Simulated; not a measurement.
The cost of calculations on C2H10B2Si

C2H10B2Si has 15 atoms, and is taken here as neutral and with spin multiplicity 1. A run at the CCSD(T)/def2-TZVPP level (306 basis functions) needed 3.8 min, on 4 threads of an Intel Xeon 6975P-C (Granite Rapids). Every run below took under five minutes.

Neighbour distances include: Si–C 1.88 Å, B–Si 2.12 to 2.43 Å, B–C 1.52 Å, B–B 1.54 Å. Single points, computed with an electronic-structure code. Each one ran with 4 threads of an Intel Xeon 6975P-C (Granite Rapids).

Method     Basis                       Energy (hartree)  Correlation energy (hartree)  HOMO–LUMO gap (eV)  Dipole (D)  Wall time  Notes
BLYP-D4    def2-TZVPP (306 functions)  −421.36887        –                             3.62                –           2.2 s
revPBE-D4  def2-TZVPP (306 functions)  −421.37301        –                             3.67                –           1.9 s
B97M-V     def2-TZVPP (306 functions)  −421.39824        –                             4.21                –           7.0 s
r²SCAN-D4  def2-TZVPP (306 functions)  −421.32778        –                             4.11                2.11        3.6 s      also forces
BHLYP-D4   def2-TZVPP (306 functions)  −421.36724        –                             7.54                –           3.1 s
HSE06-D4   def2-TZVPP (306 functions)  −421.13134        –                             4.82                –           3.3 s
PBE0-D4    def2-TZVPP (306 functions)  −421.14826        –                             5.60                –           2.8 s
PBE-QIDH   def2-TZVPP (306 functions)  −421.03044        –                             –                   –           4.9 s      9 frozen orbitals
MP2        def2-QZVPP (598 functions)  −420.62373        −0.74714                      –                   –           36 s       9 frozen orbitals
RPA@PBE    def2-TZVPP (306 functions)  −421.07847        −1.27148                      –                   –           7.0 s      9 frozen orbitals
CCSD(T)    def2-TZVPP (306 functions)  −420.66334        −0.80197                      –                   –           3.8 min    9 frozen orbitals

At the same numerical settings on the same kind of machine, PBE-QIDH/def2-TZVPP took about 2.3 times as long as BLYP-D4/def2-TZVPP, RPA@PBE/def2-TZVPP about 3.2 times and CCSD(T)/def2-TZVPP about 110 times. No ratio to BLYP-D4/def2-TZVPP is drawn for r²SCAN-D4/def2-TZVPP or MP2/def2-QZVPP, since the runs differ in settings.

Times are wall-clock times, each measured once on a host shared with other jobs, which makes it rough. The program was a development build of December 2026, and later builds may differ in speed. Unless noted, its times include a search for a lower state from other starts. Results belong to these settings; their convergence is not shown here.
